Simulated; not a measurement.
# C3H9GaGe: results and run times by method

C3H9GaGe (SMILES [GaH2][C]1([GeH3])CC1) has 14 atoms, and is taken here as neutral and with spin multiplicity 1. A run at the CCSD(T)/def2-TZVPP level (315 basis functions) finished in 31 s, on one NVIDIA H100 GPU and 2 threads of an AMD EPYC 7R13 (Zen 3). Every run below took under a minute.

Neighbour distances include: Ge–C 1.94 Å, Ga–C 1.95 Å, C–C 1.48 to 1.52 Å, Ge–H 1.54 Å. Single points, computed with an electronic-structure code. Each run used one NVIDIA H100 GPU and 2 threads of an AMD EPYC 7R13 (Zen 3).

| Method | Basis | Energy (hartree) | Correlation energy (hartree) | HOMO–LUMO gap (eV) | Dipole (D) | Wall time | Notes |
| --- | --- | --- | --- | --- | --- | --- | --- |
| LDA | def2-TZVPP (315 functions) | −4114.24202 | – | 3.95 | – | 15 s |  |
| BLYP-D4 | def2-TZVPP (315 functions) | −4121.64131 | – | 4.02 | – | 17 s |  |
| B97M-V | def2-TZVPP (315 functions) | −4120.82872 | – | 4.42 | – | 15 s |  |
| r²SCAN-D4 | def2-TZVPP (315 functions) | −4121.48100 | – | 4.59 | 0.86 | 16 s | also forces |
| HSE06-D4 | def2-TZVPP (315 functions) | −4120.91086 | – | 5.28 | – | 17 s |  |
| PBE0-D4 | def2-TZVPP (315 functions) | −4120.91971 | – | 6.04 | – | 17 s |  |
| ωB97X-V | def2-TZVPP (315 functions) | −4121.17789 | – | 10.20 | – | 34 s |  |
| PBE-QIDH | def2-TZVPP (315 functions) | −4120.23137 | – | – | – | 19 s | 21 frozen orbitals |
| MP2 | def2-QZVPP (619 functions) | −4119.07654 | −1.55189 | – | – | 27 s | 21 frozen orbitals |
| RPA@PBE | def2-TZVPP (315 functions) | −4118.99693 | −1.64583 | – | – | 13 s | 21 frozen orbitals |
| CCSD(T) | def2-TZVPP (315 functions) | −4118.52514 | −1.08817 | – | – | 31 s | 21 frozen orbitals |

No ratio to LDA/def2-TZVPP is drawn for the higher levels, because of different settings or a GPU on a shared host. A busy host probably lengthened these runs.

The CCSD(T)/def2-TZVPP run was launched with `dft run in.yaml --threads 2 --pin off --events-out ev --progress --plain --max-ram 32768MiB --backend cuda --devices 0, --max-vram 18GiB`.

Times are wall-clock times, each measured once on a host shared with other jobs, which makes it rough. Other jobs may have used the GPU too. The times of the program are those of a development build of December 2026. Unless noted, its times include a search for a lower state from other starts. The results hold for the settings shown, and need not be converged.
